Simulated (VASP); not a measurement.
# How long does r²SCAN take for Ba2WRuO6?

The system is a crystal of composition Ba2WRuO6. A run at the r²SCAN level (10 atoms, 6×6×6 k mesh) needed 12 min in VASP, with 1 MPI rank on an AMD EPYC (Zen 5).

Cell: 10 atoms, space group Fm-3m, edges of 5.806 Å, angles of 60°, 13.84 Å³ per atom. Single point with forces and stress, run with VASP 6.6.1. Settings: plane waves to 660 eV with PAW (Ba_sv, O, Ru_pv, W_sv); a 6×6×6 k mesh; no spin polarisation. r²SCAN took 12 min with 1 MPI rank on an AMD EPYC (Zen 5). Result: gap 1.24 eV, pressure 1.5 GPa, largest force 2.431 eV/Å.

The forces show that the atoms are well away from equilibrium. The time of r²SCAN includes a first step with PBE, which took 3.2 min.

Another cell: 10 atoms, space group Fm-3m, edges of 5.872 Å, angles of 60°, 14.32 Å³ per atom. Single point with forces and stress, run with VASP 6.6.1. Settings: plane waves to 520 eV with PAW (Ba_sv, O, Ru_pv, W_sv); a 7×7×7 k mesh; no spin polarisation. PBE took 3.8 min with 1 MPI rank on an AMD EPYC 7R43 (Zen 3). Result: gap 0.67 eV, pressure −2.9 GPa, largest force 1.600 eV/Å.

The forces show that the atoms are well away from equilibrium.

Each step of the r²SCAN run was launched with `mpirun -np 1 vasp_std > vasp.out`.

Times are wall-clock times, each measured once on a shared host, where other jobs can slow it. Gaps are read on the k mesh, which can miss the band edges. The results hold for the settings shown, and need not be converged.
